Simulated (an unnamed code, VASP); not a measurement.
# What r²SCAN cost for Al11

The system is an interface cell of composition Al11. A relaxation of the atoms and part of the cell at the r²SCAN+rVV10 level (11 atoms, 24×24×4 k mesh) finished in 2.5 min in the unnamed code, on 4 threads of an Intel Xeon Platinum 8259CL (Cascade Lake).

Starting cell: 11 atoms, edges of 2.819, 2.819 and 25.315 Å, angles of 90°, 90° and 120°. Relaxation of the atoms and part of the cell, computed with the unnamed code. Further output: fields on a grid. Settings: plane waves to 500 eV with PAW (an earlier set); a 24×24×4 k mesh; no spin polarisation. r²SCAN+rVV10 took 2.5 min on 4 threads of an Intel Xeon Platinum 8259CL (Cascade Lake). Result: no gap.

Another structure of this composition: 11 atoms, edges of 2.857, 2.857 and 25.663 Å, angles of 90°, 90° and 120°. Single point with forces and stress, computed with VASP 6.6.1. Settings: plane waves to 400 eV with PAW (Al); a 21×21×3 k mesh; no spin polarisation; PBE. Result: no gap.

A busy host probably lengthened the run of PBE.

The r²SCAN+rVV10 run was launched with `dft run input.yaml --threads 4 --pin off --max-ram 10240MiB --backend cpu --events-out ev --progress --plain --runs-dir out`.

Each time is the wall time of a single run on a shared host, where other jobs can slow it. The unnamed code was a development build of December 2026, and later builds may differ in speed. Results belong to these settings; their convergence is not shown here.
